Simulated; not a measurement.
# C8H5NO: results and run times by method

C8H5NO (SMILES C#Cc1ccnc(C=O)c1) has 15 atoms, and is taken here as neutral and with spin multiplicity 1. A run at the CCSD(T)/def2-SVP level (165 basis functions) needed 1.7 min, on 2 threads of an Intel Xeon at 2.7 GHz.

Neighbour distances: C–O 1.21 Å, C–N 1.33 to 1.34 Å, C–C 1.21 to 1.50 Å, C–H 1.07 to 1.12 Å. Single points, computed with an electronic-structure code. Hardware for each run: 2 threads of an Intel Xeon at 2.7 GHz.
- MP2 (def2-TZVPP, 380 functions; 10 frozen orbitals): 30 s; energy −436.90090 hartree, correlation energy −1.64718 hartree
- CCSD(T) (def2-SVP, 165 functions; 10 frozen orbitals): 1.7 min; energy −436.21767 hartree, correlation energy −1.45315 hartree

No ratio is drawn from the two times, since the runs differ in settings.

Another geometry was used too. Neighbour distances: C–O 1.20 Å, C–N 1.32 to 1.33 Å, C–C 1.20 to 1.48 Å, C–H 1.05 to 1.10 Å. Single point, computed with an electronic-structure code. Settings: def2-SVP (165 functions); no search from other starts. r²SCAN-D4 took 5.7 s on 2 threads of an Intel Xeon at 2.7 GHz. Result: energy −437.18381 hartree, HOMO–LUMO gap 3.13 eV.

The CCSD(T)/def2-SVP run was launched with `dft run input.yaml --threads 2 --pin off --max-ram 5220MiB --events-out events.jsonl --progress --plain --runs-dir runs`.

Times are wall-clock times, each measured once on a shared host, where other jobs can slow it. The program was a development build of December 2026, and later builds may differ in speed. Unless noted, its times include a search for a lower state from other starts. The results hold for the settings shown, and need not be converged.
